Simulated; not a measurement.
Timings for La2Ta: PBE and r²SCAN

The system is a crystal of composition La2Ta. A run at the r²SCAN level (6 atoms, 10×6×4 k mesh) finished in 8.9 min, on 1 thread of an Arm Neoverse V1. Every run below took under ten minutes.

Cell: 6 atoms, space group C2/m, edges of 3.775, 6.347 and 8.639 Å, angles of 104.2°, 102.6° and 107.2°, 30.32 Å³ per atom. Single points with forces, stress, bands on a path, DOS, Bader charges, populations and fields on a grid, run with an electronic-structure code. Settings: a 10×6×4 k mesh; no spin polarisation. Hardware for each run: 1 thread of an Arm Neoverse V1.

Method  Basis        Gap (eV)  Pressure (GPa)  Largest force (eV/Å)  Wall time
PBE     PAW, 420 eV  none      0.0             0.012                 4.9 min
r²SCAN  PAW, 500 eV  none      −0.5            0.168                 8.9 min

No cost ratio is given, since the runs differ in settings.

The r²SCAN run was launched with:
    dft run input.yaml --threads 1 --pin off --max-ram 2560MiB --backend cpu --events-out ev --progress --plain --runs-dir out

Times are wall-clock times, each measured once on a shared host, where other jobs can slow it. The times of the program are those of a development build of December 2026. Results belong to these settings; their convergence is not shown here.
